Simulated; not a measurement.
# Timings for ZnB7: PBE, CCSD(T) and more

ZnB7 has 8 atoms, and is taken here with a charge of −1 and with spin multiplicity 1. A run at the CCSD(T)/def2-SVPD level (174 basis functions) finished in 48 s, on 4 threads of an Intel Xeon Platinum 8259CL (Cascade Lake), building on an earlier run. Every run below took under a minute.

Neighbour distances: Zn–B 2.14 Å, B–B 1.58 to 2.03 Å. Single points, run with an electronic-structure code. Settings: no search from other starts; started from an earlier run. Each one ran with 4 threads of an Intel Xeon Platinum 8259CL (Cascade Lake).

| Method | Basis | Energy (hartree) | Correlation energy (hartree) | HOMO–LUMO gap (eV) | Wall time | Notes |
| --- | --- | --- | --- | --- | --- | --- |
| LDA | def2-TZVPD (310 functions) | −1948.43480 | – | 1.14 | 3.8 s |  |
| PBE-D4 | def2-TZVPD (310 functions) | −1952.70186 | – | 1.14 | 6.0 s | also forces |
| r²SCAN-D4 | def2-TZVPD (310 functions) | −1953.09214 | – | 1.24 | 10 s |  |
| HSE06-D4 | def2-TZVPD (310 functions) | −1952.71210 | – | 1.50 | 11 s |  |
| PBE0-D4 | def2-TZVPD (310 functions) | −1952.72519 | – | 2.16 | 12 s |  |
| PBE-QIDH | def2-TZVPD (310 functions) | −1952.39211 | – | – | 16 s | 16 frozen orbitals |
| MP2 | def2-TZVPD (310 functions) | −1951.49194 | −1.19185 | – | 37 s | 16 frozen orbitals |
| CCSD(T) | def2-SVPD (174 functions) | −1950.91455 | −1.02691 | – | 48 s | 16 frozen orbitals |

No ratio to PBE-D4/def2-TZVPD is drawn for the higher levels, since the runs differ in settings.

The CCSD(T)/def2-SVPD run was launched with `dft run in.yaml --threads 4 --pin off --events-out ev --progress --plain --max-ram 4787MiB`.

Times are wall-clock times, each measured once on a shared host, where other jobs can slow it. The times of the program are those of a development build of December 2026. The results hold for the settings shown, and need not be converged.
